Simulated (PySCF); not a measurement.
# Timings for C6H9O2: BLYP, B3LYP and more

C6H9O2 (SMILES CC1CCC([O-])C1=O) has 17 atoms, and is taken here with a charge of −1 and with spin multiplicity 1. A run at the B3LYP/cc-pVDZ level (157 basis functions) finished in 8.0 s in PySCF, on 1 thread of an Arm Neoverse V1. Every run below took under a minute.

Neighbour distances: C–O 1.21 to 1.30 Å, C–C 1.52 to 1.57 Å, C–H 1.10 to 1.18 Å. Single points, computed with PySCF 2.14.0 (with in-house routines). Settings: density fitting. Each run used 1 thread of an Arm Neoverse V1.

| Method | Basis | Energy (hartree) | HOMO–LUMO gap (eV) | Wall time |
| --- | --- | --- | --- | --- |
| BLYP-D3(BJ) | cc-pVDZ (157 functions) | −384.37500 | 1.78 | 15 s |
| B3LYP | cc-pVDZ (157 functions) | −384.50377 | 3.63 | 8.0 s |
| ωB97X-D3(BJ) | ma-def2-SVP (189 functions) | −384.39749 | 7.03 | 13 s |

No ratio to BLYP-D3(BJ)/cc-pVDZ is drawn for B3LYP/cc-pVDZ or ωB97X-D3(BJ)/ma-def2-SVP, since the runs differ in settings. The highest filled level lies above zero in at least one run, where the extra charge is then held only by the finite basis.

Times are wall-clock times, each measured once on a host shared with other jobs, which makes it rough. Results belong to these settings; their convergence is not shown here.
